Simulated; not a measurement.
# What PBE and CCSD(T) cost for SiH3S2

SiH3S2 has 6 atoms, and is taken here with a charge of +1 and with spin multiplicity 1. A run at the CCSD(T)/def2-TZVPP level (168 basis functions) finished in 18 s, on 2 threads of an Intel Xeon Platinum 8175M (Skylake). Every run below took under a minute.

Neighbour distances: Si–S 2.09 to 2.43 Å, S–H 1.35 Å. Single points, computed with an electronic-structure code. Settings: def2-TZVPP (168 functions). Each run used 2 threads of an Intel Xeon Platinum 8175M (Skylake).

| Method | Energy (hartree) | Correlation energy (hartree) | HOMO–LUMO gap (eV) | Wall time | Notes |
| --- | --- | --- | --- | --- | --- |
| PBE-D4 | −1086.96632 | – | – | 2.2 s |  |
| r²SCAN-D4 | −1087.36517 | – | – | 3.5 s |  |
| B3LYP-D4 | −1087.51468 | – | – | 2.8 s |  |
| PBE0-D4 | −1087.05214 | – | 4.96 | 3.0 s |  |
| ωB97M-V | −1087.38264 | – | – | 7.0 s |  |
| CCSD(T) | −1086.05378 | −0.52671 | – | 18 s | 15 frozen orbitals |

On like hardware and at like settings, r²SCAN-D4 took about 1.6 times as long as PBE-D4, ωB97M-V about 3.2 times and CCSD(T) about 8.1 times.

The CCSD(T) run was launched with `dft run in.yaml --threads 2 --pin off --events-out ev --progress --plain --max-ram 4352MiB`.

Each time is the wall time of a single run on a shared host, where other jobs can slow it. The times of the program are those of a development build of December 2026. Unless noted, its times include a search for a lower state from other starts. The results hold for the settings shown, and need not be converged.
